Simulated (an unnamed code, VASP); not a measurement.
The cost of calculations on In4Sb3N

The system is a crystal of composition In4Sb3N. A run at the HSE06 level (8 atoms, 6×6×2 k mesh) needed 5.6 min in the unnamed code, on 4 threads of an Arm Neoverse V2.

Cell: 8 atoms, space group P3m1, edges of 4.370, 4.370 and 14.509 Å, angles of 90°, 90° and 120°, 29.99 Å³ per atom. Single points with forces, stress and bands on a path, computed with the unnamed code. Settings: a 6×6×2 k mesh; no spin polarisation. Hardware for each run: 4 threads of an Arm Neoverse V2.

Method  Basis        Gap (eV)  Pressure (GPa)  Largest force (eV/Å)  Wall time
PBE     PAW, 420 eV  none      1.7             0.170                 18 s
r²SCAN  PAW, 500 eV  none      0.0             0.001                 12 s
HSE06   PAW, 420 eV  none      −0.3            0.098                 5.6 min

No ratio to PBE is drawn for r²SCAN or HSE06, since the runs differ in settings.

Starting cell: 8 atoms, space group P3m1, edges of 4.429, 4.429 and 14.652 Å, angles of 90°, 90° and 120°, 31.12 Å³ per atom. Relaxation of cell and atoms, run with VASP 6.6.1. Settings: plane waves to 660 eV with PAW (In_d, N, Sb); a 6×6×2 k mesh; no spin polarisation; r²SCAN. Result: relaxed volume 30.03 Å³/atom, no gap.

The HSE06 run was launched with:
    dft run input.yaml --threads 4 --pin off --max-ram 6451MiB --backend cpu --events-out ev --progress --plain --runs-dir out

Times are wall-clock times, each measured once on a host shared with other jobs, which makes it rough. The times of the unnamed code are those of a development build of December 2026. Results belong to these settings; their convergence is not shown here.
